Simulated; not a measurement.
# BNH3Cl2 at 2 levels of theory: results, times and hardware

BNH3Cl2 has 7 atoms, and is taken here as neutral and with spin multiplicity 2. A geometry optimisation at the PBE0-D4/def2-SVP level (79 basis functions) took 82 s, on 2 threads of an Intel Xeon Platinum 8488C (Sapphire Rapids). Every run below took under five minutes.

Neighbour distances at the start: B–Cl 1.74 to 1.81 Å, N–H 1.03 Å, B–H 1.20 Å. No bond of normal length joins BHCl2 and NH2, which come within 2.94 Å. Geometry optimisation, run with an electronic-structure code. Settings: def2-SVP (79 functions); unrestricted. PBE0-D4 took 82 s on 2 threads of an Intel Xeon Platinum 8488C (Sapphire Rapids). Result: energy −1001.04873 hartree, dipole 2.36 D.

Neighbour distances at the start: B–Cl 1.75 Å, N–H 1.01 Å, B–H 1.18 Å. No bond of normal length joins BHCl2 and NH2, which come within 2.27 Å. Geometry optimisation, computed with an electronic-structure code. Settings: 6-31G* (74 functions); unrestricted. HF took 9.2 s on 1 thread of an Intel Xeon 6975P-C (Granite Rapids). Result: energy −999.86599 hartree, dipole 3.45 D.

The PBE0-D4/def2-SVP run was launched with `dft run input.yaml --threads 2 --pin off --max-ram 3072MiB --backend cpu --events-out ev --progress --plain --runs-dir out`.

Times are wall-clock times, each measured once on a host shared with other jobs, which makes it rough. The program was a development build of December 2026, and later builds may differ in speed. Unless noted, its times include a search for a lower state from other starts. Results belong to these settings; their convergence is not shown here.
